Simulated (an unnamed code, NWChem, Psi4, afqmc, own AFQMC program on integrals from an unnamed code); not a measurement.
How long does full CI take for BH?

BH has 2 atoms, and is taken here with a charge of −1 and with spin multiplicity 2. A run at the full CI/aug-cc-pVDZ level (32 basis functions) finished in 9.5 s in the unnamed code, on one NVIDIA H100 GPU and 1 thread of an AMD EPYC 7R13 (Zen 3).

Neighbour distances: B–H 1.26 Å. The geometry need not be a minimum. Single points, computed with the unnamed code.

Method          Basis                       Energy (hartree)  Correlation energy (hartree)  Wall time  Hardware                                           Notes
LDA             aug-cc-pVTZ (69 functions)  −24.99560         –                             3.6 s      1 thread, AMD EPYC 7R13 (Zen 3)                    unrestricted
PBE             aug-cc-pVTZ (69 functions)  −25.25721         –                             3.3 s      1 thread, AMD EPYC 7R13 (Zen 3)                    unrestricted
r²SCAN          aug-cc-pVTZ (69 functions)  −25.28351         –                             6.5 s      1 thread, AMD EPYC 7R13 (Zen 3)                    unrestricted; also forces
HF              aug-cc-pVTZ (69 functions)  −25.11814         –                             2.9 s      1 thread, AMD EPYC 7R13 (Zen 3)                    unrestricted
B3LYP           aug-cc-pVTZ (69 functions)  −25.31357         –                             3.8 s      1 thread, AMD EPYC 7R13 (Zen 3)                    unrestricted
HSE06           aug-cc-pVDZ (32 functions)  −25.25490         –                             4.2 s      1 thread, Arm Neoverse N1                          unrestricted
PBE0            def2-TZVPD (46 functions)   −25.25515         –                             0.67 s     1 thread, AMD EPYC 7R13 (Zen 3)                    unrestricted
B2PLYP          aug-cc-pVTZ (69 functions)  −25.27304         –                             7.5 s      1 thread, AMD EPYC 7R13 (Zen 3)                    1 frozen orbital; unrestricted
MP2             STO-3G (6 functions)        −24.51803         −0.01508                      0.06 s     1 thread, Arm Neoverse V2                          1 frozen orbital; unrestricted
RPA@PBE         aug-cc-pVTZ (69 functions)  −25.31696         −0.20914                      6.5 s      1 thread, AMD EPYC 7R13 (Zen 3)                    1 frozen orbital; unrestricted
SC-NEVPT2(3,3)  aug-cc-pVDZ (32 functions)  −25.19162         –                             0.87 s     1 thread, Arm Neoverse N1                          frozen core; restricted open-shell
CCSD(T)         aug-cc-pVTZ (69 functions)  −25.23343         −0.12062                      10 s       1 thread, AMD EPYC 7R13 (Zen 3)                    1 frozen orbital; restricted open-shell; also forces
CCSDT(Q)        aug-cc-pVDZ (32 functions)  −25.21975         −0.10833                      3.7 s      1 thread, Arm Neoverse V2                          no frozen orbitals; unrestricted; no search from other starts
CCSDTQ          aug-cc-pVDZ (32 functions)  −25.21844         −0.10937                      12 s       1 × NVIDIA H100 + 1 thread, AMD EPYC 7R13 (Zen 3)  1 frozen orbital; restricted open-shell
full CI         aug-cc-pVDZ (32 functions)  −25.21844         –                             9.5 s      1 × NVIDIA H100 + 1 thread, AMD EPYC 7R13 (Zen 3)  1 frozen orbital; restricted open-shell

No ratio to PBE/aug-cc-pVTZ is drawn for the higher levels, because of different hardware or settings or searches for a lower state. The highest filled level lies above zero in at least one run, where the extra charge is then held only by the finite basis. ⟨S²⟩ of the unrestricted determinant reaches 1.12, against 0.75 for a pure spin state. A busy host probably lengthened several of these runs.

The geometry is the same as above. Single point, computed with afqmc (an in-house AFQMC program). Settings: aug-cc-pVDZ (32 functions); restricted open-shell; 5 correlated electrons; integrals made beforehand. AFQMC/HF (phaseless, with the HF trial state; statistical error 0.92 millihartree) result: energy −25.21567 hartree.

Another geometry was used too. Neighbour distances: B–H 1.23 Å. Single points, run with Psi4 1.11. Settings: def2-TZVPPD (54 functions); unrestricted.

Method      Energy (hartree)  Correlation energy (hartree)  Notes
PBE         −25.24879         –                             also forces
r²SCAN      −25.27588         –                             also forces
HF          −25.11129         –
ωB97M-V     −25.27796         –
DSD-PBEP86  −25.23346         –                             1 frozen orbital; density fitting for correlation
MP2         −25.20015         −0.08885                      1 frozen orbital
MP3         −25.21733         −0.10604                      1 frozen orbital
CCSD(T)     −25.22627         −0.11497                      1 frozen orbital

No ratio to PBE is drawn for the higher levels, since the runs differ in hardware or settings. The highest filled level lies above zero in at least one run, where the extra charge is then held only by the finite basis. MP2 gives 77 % of the correlation energy of CCSD(T). A busy host probably lengthened the run of CCSD(T).

The geometry is the same as just above. Single points, computed with NWChem 7.3.0. Settings: def2-TZVPPD (54 functions); unrestricted. Each run used 1 thread of an Intel Xeon Platinum 8488C (Sapphire Rapids).

Method   Energy (hartree)  Correlation energy (hartree)  Notes
PBE      −25.24879         –
r²SCAN   −25.27588         –
HF       −25.07581         –
B3LYP    −25.30647         –
B2PLYP   −25.26643         –                             1 frozen orbital
MP2      −25.15378         −0.07796                      1 frozen orbital
MP3      −25.17128         −0.09547                      1 frozen orbital
CCSD(T)  −25.18239         −0.10657                      1 frozen orbital

The highest filled level lies above zero in at least one run, where the extra charge is then held only by the finite basis. MP2 gives 73 % of the correlation energy of CCSD(T).

The full CI/aug-cc-pVDZ run was launched with:
    dft run in.yaml --threads 1 --pin off --events-out ev --progress --plain --max-ram 16896MiB --backend cuda --devices 0, --max-vram 18GiB

Each time is the wall time of a single run on a host shared with other jobs, which makes it rough. Other jobs may have used the GPU too. The unnamed code was a development build of December 2026, and later builds may differ in speed. Unless noted, its times include a search for a lower state from other starts. The results hold for the settings shown, and need not be converged.
